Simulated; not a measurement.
# SnBiO2 at 2 levels of theory: results, times and hardware

The system is a crystal of composition SnBiO2. A run at the r²SCAN level (4 atoms, 12×12×12 k mesh) needed 24 s, on 1 thread of an Intel Xeon 6975P-C (Granite Rapids).

Cell: 4 atoms, space group R-3m, edges of 9.937 Å, angles of 18.9°, 22.42 Å³ per atom. Single points with forces and stress, computed with an electronic-structure code. Settings: a 12×12×12 k mesh; no spin polarisation. Hardware for each run: 1 thread of an Intel Xeon 6975P-C (Granite Rapids).
- PBE (plane waves to 420 eV with PAW; also bands on a path, DOS, Bader charges, populations and fields on a grid): 58 s; no gap, pressure 0.0 GPa, largest force 0.000 eV/Å
- r²SCAN (plane waves to 500 eV with PAW): 24 s; no gap, pressure −3.6 GPa, largest force 0.539 eV/Å

No ratio is drawn from the two times, since the runs differ in settings.

The r²SCAN run was launched with `dft run input.yaml --threads 1 --pin off --max-ram 2560MiB --backend cpu --events-out ev --progress --plain --runs-dir out`.

Each time is the wall time of a single run on a host shared with other jobs, which makes it rough. The times of the program are those of a development build of December 2026. The results hold for the settings shown, and need not be converged.
